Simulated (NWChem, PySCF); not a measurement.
# What HF cost for SiPNH7

SiPNH7 (SMILES [NH3+][SiH2]P) has 10 atoms, and is taken here with a charge of +1 and with spin multiplicity 1.

Neighbour distances include: Si–P 2.22 Å, Si–N 1.97 Å, P–H 1.39 to 1.40 Å, Si–H 1.46 Å. Single points with forces, computed with NWChem 7.3.0. Each run used 1 thread of an Intel Xeon Platinum 8488C (Sapphire Rapids).

| Method | Basis | Energy (hartree) | HOMO–LUMO gap (eV) | Wall time | Notes |
| --- | --- | --- | --- | --- | --- |
| HF | 3-21G (49 functions) | −684.38617 | 12.69 | 2.8 s |  |
| B3LYP | 6-31G* (67 functions) | −689.57691 | 6.38 | 38 s | Cartesian functions |

No ratio is drawn from the two times, since the runs differ in settings.

The geometry is the same as above. Single point, run with PySCF 2.14.0. Settings: ANO-RCC-VDZP (85 functions); sfX2C. G₀W₀@BP86 result: HOMO–LUMO gap 10.31 eV.

The GW gap is that between quasiparticle levels.

The G₀W₀@BP86/ANO-RCC-VDZP run was launched with `OMP_NUM_THREADS=1 python job.py`.

Times are wall-clock times, each measured once on a shared host, where other jobs can slow it. The results hold for the settings shown, and need not be converged.
